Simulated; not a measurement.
# What PBE and B3LYP cost for Ga9Sb10H26

Ga9Sb10H26 has 45 atoms, and is taken here as neutral and with spin multiplicity 2. A run at the B3LYP-D4/def2-TZVP level (1088 basis functions) finished in 24 s, on one NVIDIA H100 GPU and 11 threads of an AMD EPYC 7R13 (Zen 3), building on an earlier run. Every run below took under a minute.

Neighbour distances: Ga–Sb 2.63 to 2.75 Å, Sb–H 1.70 Å, Ga–H 1.55 to 1.58 Å. Single points, computed with an electronic-structure code. Settings: def2-TZVP (1088 functions); unrestricted; no search from other starts; density fitting; core potential. Each run used one NVIDIA H100 GPU and 11 threads of an AMD EPYC 7R13 (Zen 3).

| Method | Energy (hartree) | Wall time | Notes |
| --- | --- | --- | --- |
| PBE-D4 | −19739.58492 | 11 s | started from an earlier run |
| B3LYP-D4 | −19743.62434 | 24 s | started from an earlier run |
| PBE0-D4 | −19740.08261 | 24 s |  |

No ratio to PBE-D4 is drawn for B3LYP-D4 or PBE0-D4, because of different settings or a start from an earlier run.

The B3LYP-D4 run was launched with `dft run in.yaml --threads 11 --pin off --events-out ev --progress --plain --max-ram 110592MiB --backend cuda --devices 0, --max-vram 75GiB`.

Each time is the wall time of a single run on a shared host, where other jobs can slow it. The program was a development build of December 2026, and later builds may differ in speed. Results belong to these settings; their convergence is not shown here.
